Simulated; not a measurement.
# Timings for BaTl: LDA, r²SCAN and more

The system is a crystal of composition BaTl. A run at the r²SCAN level (2 atoms, 8×8×8 k mesh) took 4.0 s, on 2 threads of an Arm Neoverse V2. Every run below took under a minute.

Cell: 2 atoms, space group Pm-3m, edges of 4.294 Å, angles of 90°, 39.57 Å³ per atom. Single points with forces, stress and populations, run with an electronic-structure code. Settings: an 8×8×8 k mesh; no spin polarisation. Hardware for each run: 2 threads of an Arm Neoverse V2.

| Method | Basis | Gap (eV) | Pressure (GPa) | Wall time | Notes |
| --- | --- | --- | --- | --- | --- |
| LDA | PAW, 420 eV | none | −2.9 | 2.0 s |  |
| PBEsol | PAW, 420 eV | none | −1.7 | 1.7 s |  |
| r²SCAN | PAW, 500 eV | none | −0.6 | 4.0 s | also fields on a grid |

No ratio to LDA is drawn for r²SCAN, since the runs differ in settings.

Starting cell: 2 atoms, space group Pm-3m, edges of 4.233 Å, angles of 90°, 37.93 Å³ per atom. Relaxation of cell and atoms, run with an electronic-structure code. Settings: plane waves to 500 eV with PAW; a 10×10×10 k mesh; no spin polarisation. r²SCAN took 24 s on 1 thread of an AMD EPYC 7R43 (Zen 3). Result: relaxed volume 38.76 Å³/atom, no gap.

The r²SCAN (single point) run was launched with `dft run input.yaml --threads 2 --pin off --max-ram 2662MiB --backend cpu --events-out ev --progress --plain --runs-dir out`.

Times are wall-clock times, each measured once on a host shared with other jobs, which makes it rough. The program was a development build of December 2026, and later builds may differ in speed. Results belong to these settings; their convergence is not shown here.
